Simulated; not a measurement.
# How long does CCSD(T) take for C3H5OSi?

C3H5OSi (SMILES C#C[SiH]OC) has 10 atoms, and is taken here as neutral and with spin multiplicity 2. A run at the CCSD(T)/def2-TZVPP level (236 basis functions) needed 18 min, on 4 threads of an Arm Neoverse V2.

Neighbour distances include: Si–O 1.64 Å, Si–C 1.82 Å, C–O 1.41 Å, C–C 1.21 Å. Single points, computed with an electronic-structure code. Settings: unrestricted. Each run used 4 threads of an Arm Neoverse V2.

| Method | Basis | Energy (hartree) | Correlation energy (hartree) | Dipole (D) | Wall time | Notes |
| --- | --- | --- | --- | --- | --- | --- |
| LDA | def2-TZVPP (236 functions) | −479.24900 | – | – | 1.4 s |  |
| BLYP-D4 | def2-TZVPP (236 functions) | −482.00675 | – | – | 2.6 s |  |
| B97M-V | def2-TZVPP (236 functions) | −481.95395 | – | – | 11 s |  |
| r²SCAN-D4 | def2-TZVPP (236 functions) | −481.91717 | – | 1.56 | 6.5 s | also forces |
| CAM-B3LYP-D4 | def2-TZVPP (236 functions) | −481.97182 | – | – | 5.5 s |  |
| HSE06-D4 | def2-TZVPP (236 functions) | −481.68716 | – | – | 4.8 s |  |
| PBE0-D4 | def2-TZVPP (236 functions) | −481.70429 | – | – | 4.1 s |  |
| PBE-QIDH | def2-TZVPP (236 functions) | −481.58224 | – | – | 6.5 s | 9 frozen orbitals |
| MP2 | def2-QZVPP (448 functions) | −481.21520 | −0.85720 | – | 30 s | 9 frozen orbitals |
| RPA@PBE | def2-TZVPP (236 functions) | −481.60543 | −1.32683 | – | 7.5 s | 9 frozen orbitals |
| CCSD(T) | def2-TZVPP (236 functions) | −481.21469 | −0.87470 | – | 18 min | 9 frozen orbitals |

No ratio to LDA/def2-TZVPP is drawn for the higher levels, because of different settings or searches for a lower state.

The CCSD(T)/def2-TZVPP run was launched with `dft run in.yaml --threads 4 --pin off --events-out ev --progress --plain --max-ram 10444MiB`.

Times are wall-clock times, each measured once on a shared host, where other jobs can slow it. The times of the program are those of a development build of December 2026. Unless noted, its times include a search for a lower state from other starts. The results hold for the settings shown, and need not be converged.
